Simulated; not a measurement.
# How long does CCSD(T) take for BSiH4O?

BSiH4O (SMILES [BH]O[SiH3]) has 7 atoms, and is taken here as neutral and with spin multiplicity 2. A run at the CCSD(T)/def2-SVP level (66 basis functions) finished in 14 s, on 1 thread of an AMD EPYC (Zen 3).

Neighbour distances: Si–O 1.69 Å, B–O 1.33 Å, Si–H 1.49 Å, B–H 1.22 Å. Single points, run with an electronic-structure code. Settings: unrestricted. Hardware for each run: 1 thread of an AMD EPYC (Zen 3).

| Method | Basis | Energy (hartree) | Correlation energy (hartree) | Dipole (D) | Wall time | Notes |
| --- | --- | --- | --- | --- | --- | --- |
| PBE0 | def2-TZVPD (156 functions) | −391.76505 | – | 1.98 | 17 s | also forces |
| MP2 | def2-TZVPP (160 functions) | −391.31443 | −0.43470 | – | 10 s | 7 frozen orbitals |
| CCSD(T) | def2-SVP (66 functions) | −391.03956 | −0.39023 | – | 14 s | 7 frozen orbitals |

No ratio to PBE0/def2-TZVPD is drawn for MP2/def2-TZVPP or CCSD(T)/def2-SVP, since the runs differ in settings.

Another geometry was used too. Neighbour distances: Si–O 1.62 Å, B–O 1.29 Å, Si–H 1.46 to 1.47 Å, B–H 1.18 Å. Single point, run with an electronic-structure code. Settings: def2-SVP (66 functions); unrestricted; no search from other starts. r²SCAN-D4 took 4.8 s on 1 thread of an AMD EPYC (Zen 3). Result: energy −391.69640 hartree.

Neighbour distances at the start: Si–O 1.72 Å, B–O 1.41 Å, Si–H 1.46 to 1.53 Å, B–H 1.17 Å. Geometry optimisations, computed with an electronic-structure code. Settings: def2-SVP (66 functions); unrestricted.

| Method | Energy (hartree) | Dipole (D) | Wall time | Hardware |
| --- | --- | --- | --- | --- |
| PBE-D4 | −391.50559 | 1.74 | 13 s | 2 threads, Intel Xeon Platinum 8488C (Sapphire Rapids) |
| HF | −390.64999 | 1.68 | 13 s | 1 thread, Arm Neoverse V1 |

No ratio is drawn from the two times, since the runs differ in hardware and settings.

The CCSD(T)/def2-SVP run was launched with `dft run input.yaml --threads 1 --pin off --max-ram 2610MiB --events-out events.jsonl --progress --plain --runs-dir runs`.

Times are wall-clock times, each measured once on a host shared with other jobs, which makes it rough. The program was a development build of December 2026, and later builds may differ in speed. Unless noted, its times include a search for a lower state from other starts. The results hold for the settings shown, and need not be converged.
